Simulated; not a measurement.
Timings for C5H14InN: BLYP, CCSD(T) and more

C5H14InN (SMILES C[CH2][In]([NH2])[CH](C)C) has 21 atoms, and is taken here as neutral and with spin multiplicity 1. A run at the CCSD(T)/def2-TZVPP level (432 basis functions) finished in 34 s, on one NVIDIA H100 GPU and 2 threads of an AMD EPYC 7R13 (Zen 3). Every run below took under a minute.

Neighbour distances include: In–N 2.03 Å, In–C 2.16 to 2.18 Å, C–C 1.52 Å, N–H 1.01 Å. Single points, run with an electronic-structure code. Settings: core potential. Each run used one NVIDIA H100 GPU and 2 threads of an AMD EPYC 7R13 (Zen 3).

Method     Basis                       Energy (hartree)  Correlation energy (hartree)  HOMO–LUMO gap (eV)  Dipole (D)  Wall time  Notes
BLYP-D4    def2-TZVPP (432 functions)  −443.78243        –                             3.99                –           5.5 s
revPBE-D4  def2-TZVPP (432 functions)  −443.95513        –                             4.10                –           5.5 s
B97M-V     def2-TZVPP (432 functions)  −443.93544        –                             4.33                –           7.0 s
r²SCAN-D4  def2-TZVPP (432 functions)  −443.85609        –                             4.56                0.34        6.5 s      also forces
HSE06-D4   def2-TZVPP (432 functions)  −443.62168        –                             5.25                –           8.0 s
LC-ωPBE    def2-TZVPP (432 functions)  −443.81980        –                             10.40               –           4.2 s
PBE0-D4    def2-TZVPP (432 functions)  −443.63982        –                             6.00                –           3.3 s
B2PLYP     def2-TZVPP (432 functions)  −443.48614        –                             –                   –           5.5 s      10 frozen orbitals
MP2        def2-QZVPP (844 functions)  −442.90982        −1.66676                      –                   –           11 s       10 frozen orbitals
RPA@PBE    def2-TZVPP (432 functions)  −443.42117        −2.27132                      –                   –           8.5 s      10 frozen orbitals
CCSD(T)    def2-TZVPP (432 functions)  −442.74982        −1.52058                      –                   –           34 s       10 frozen orbitals

No ratio to BLYP-D4/def2-TZVPP is drawn for the higher levels, because of different settings or a GPU on a shared host.

The CCSD(T)/def2-TZVPP run was launched with:
    dft run in.yaml --threads 2 --pin off --events-out ev --progress --plain --max-ram 32768MiB --backend cuda --devices 0, --max-vram 18GiB

Times are wall-clock times, each measured once on a shared host, where other jobs can slow it. Other jobs may have used the GPU too. The program was a development build of December 2026, and later builds may differ in speed. Unless noted, its times include a search for a lower state from other starts. The results hold for the settings shown, and need not be converged.
